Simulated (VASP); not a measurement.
# Timings for K2: PBEsol and r²SCAN

The system is a slab of composition K2. A run at the r²SCAN level (2 atoms, 5×3×1 shifted k mesh) needed 4.5 min in VASP, with 1 MPI rank on an AMD EPYC (Zen 5). Every run below took under ten minutes.

Starting cell: 2 atoms, edges of 4.310, 4.310 and 20.310 Å, angles of 90°. Relaxation of the atoms, computed with VASP 6.6.1. Settings: plane waves to 450 eV with PAW (K_sv); a 4×4×1 k mesh; no spin polarisation. PBEsol took 4.9 min with 1 MPI rank on an Intel Xeon Platinum 8259CL (Cascade Lake). Result: no gap.

Another structure of this composition: 2 atoms, edges of 3.744, 5.862 and 18.845 Å, angles of 90°, 90° and 100.9°. Single point with forces, stress and fields on a grid, run with VASP 6.6.1. Settings: plane waves to 440 eV with PAW (K_sv); a 5×3×1 shifted k mesh; no spin polarisation. r²SCAN took 4.5 min with 1 MPI rank on an AMD EPYC (Zen 5). Result: no gap, largest force 0.601 eV/Å.

The forces show that the atoms are well away from equilibrium. The time of r²SCAN includes a first step with PBE, which took 50 s.

Each step of the r²SCAN run was launched with `mpirun -np 1 vasp_std > vasp.out`.

Each time is the wall time of a single run on a host shared with other jobs, which makes it rough. The results hold for the settings shown, and need not be converged.
